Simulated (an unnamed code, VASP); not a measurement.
# CuCdCl3: results and run times by method

The system is a crystal of composition CuCdCl3. A relaxation of cell and atoms at the r²SCAN+rVV10 level (10 atoms, 8×8×4 k mesh) needed 3.9 min in the unnamed code, on 4 threads of an Arm Neoverse V1.

Starting cell: 10 atoms, space group Cmcm, edges of 6.116, 6.116 and 9.171 Å, angles of 90°, 90° and 146.3°, 19.06 Å³ per atom. Relaxation of cell and atoms, computed with the unnamed code. Further output: fields on a grid. Settings: plane waves to 500 eV with PAW; an 8×8×4 k mesh; no spin polarisation. r²SCAN+rVV10 took 3.9 min on 4 threads of an Arm Neoverse V1. Result: relaxed volume 19.36 Å³/atom, gap 0.63 eV.

The cell is the same as at the start above. Single point with forces and stress, run with VASP 6.6.1. Settings: plane waves to 600 eV with PAW (Cd, Cl, Cu); a 6×6×2 k mesh; no spin polarisation; PBEsol. Result: gap 0.22 eV, pressure 0.3 GPa, largest force 0.039 eV/Å.

The r²SCAN+rVV10 run was launched with `dft run input.yaml --threads 4 --pin off --max-ram 4608MiB --backend cpu --events-out ev --progress --plain --runs-dir out`.

Each time is the wall time of a single run on a shared host, where other jobs can slow it. The unnamed code was a development build of December 2026, and later builds may differ in speed. Gaps are read on the k mesh, which can miss the band edges. Results belong to these settings; their convergence is not shown here.
